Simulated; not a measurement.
# Sc2OsZn: results and run times by method

The system is a crystal of composition Sc2OsZn. A relaxation of cell and atoms at the r²SCAN level (4 atoms, 12×12×12 k mesh) needed 87 s, on 1 thread of an Arm Neoverse V1. Every run below took under five minutes.

Starting cell: 4 atoms, space group Fm-3m, edges of 4.605 Å, angles of 60°, 17.27 Å³ per atom. Relaxations of cell and atoms, computed with an electronic-structure code. Settings: a 12×12×12 k mesh; no spin polarisation. Each run used 1 thread of an Arm Neoverse V1.
- PBE (plane waves to 420 eV with PAW): 39 s; relaxed volume 17.44 Å³/atom, no gap
- r²SCAN (plane waves to 500 eV with PAW): 87 s; relaxed volume 17.18 Å³/atom, no gap

No ratio is drawn from the two times, since the runs differ in settings.

The r²SCAN run was launched with `dft run input.yaml --threads 1 --pin off --max-ram 2560MiB --backend cpu --events-out ev --progress --plain --runs-dir out`.

Each time is the wall time of a single run on a shared host, where other jobs can slow it. The program was a development build of December 2026, and later builds may differ in speed. The results hold for the settings shown, and need not be converged.
